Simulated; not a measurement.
# How long does HSE06 take for C30P?

The system is a supercell of composition C30P with a charge of −1 per cell. A run at the HSE06 level (31 atoms, 1×1×1 shifted k mesh) took 6.4 s, on 8 threads of an Arm Neoverse V1, building on an earlier run. Every run below took under ten seconds.

Cell: 31 atoms, edges of 6.186 Å, angles of 109.5°, 5.88 Å³ per atom. Single points with forces, run with an electronic-structure code. Settings: a 1×1×1 shifted k mesh; no spin polarisation. Hardware for each run: 8 threads of an Arm Neoverse V1.

| Method | Basis | Gap (eV) | Largest force (eV/Å) | Wall time | Notes |
| --- | --- | --- | --- | --- | --- |
| PBE | PAW (an earlier set), 550 eV | 4.03 | 0.004 | 1.1 s |  |
| r²SCAN | PAW (an earlier set), 500 eV | 4.38 | 0.145 | 1.7 s |  |
| HSE06 | PAW (an earlier set), 420 eV | – | 0.116 | 6.4 s | started from an earlier run; also populations and analysis of states |

No ratio to PBE is drawn for r²SCAN or HSE06, since the runs differ in settings. At one k point in this cell, the results of HSE06 may be off.

The HSE06 run was launched with `dft run input.yaml --threads 8 --pin off --max-ram 18841MiB --backend cpu --events-out ev --progress --plain --runs-dir out`.

Each time is the wall time of a single run on a shared host, where other jobs can slow it. The times of the program are those of a development build of December 2026. Gaps lie between the cell's highest filled and lowest empty level on the k mesh. The 1×1×1 mesh is coarse, and a denser one would cost more. Results belong to these settings; their convergence is not shown here.
